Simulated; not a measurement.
# La2C3: results and run times by method

The system is a crystal of composition La2C3. A relaxation of cell and atoms at the r²SCAN level (20 atoms, 5×5×5 k mesh) took 78 s, on 6 threads of an Intel Xeon Platinum 8375C (Ice Lake). Every run below took under five minutes.

Starting cell: 20 atoms, space group I-43d, edges of 7.636 Å, angles of 109.5°, 17.14 Å³ per atom. Relaxations of cell and atoms, computed with an electronic-structure code. Settings: no spin polarisation.
- PBE (plane waves to 420 eV with PAW; 6×6×6 mesh): 1.9 min on 4 threads of an Arm Neoverse V1; relaxed volume 17.17 Å³/atom, no gap
- r²SCAN (plane waves to 500 eV with PAW (an earlier set); 5×5×5 mesh): 78 s on 6 threads of an Intel Xeon Platinum 8375C (Ice Lake); relaxed volume 17.22 Å³/atom, no gap

No ratio is drawn from the two times, since the runs differ in hardware and settings.

The r²SCAN run was launched with `dft run input.yaml --threads 6 --pin off --max-ram 14336MiB --backend cpu --events-out ev --progress --plain --runs-dir out`.

Times are wall-clock times, each measured once on a shared host, where other jobs can slow it. The program was a development build of December 2026, and later builds may differ in speed. Results belong to these settings; their convergence is not shown here.
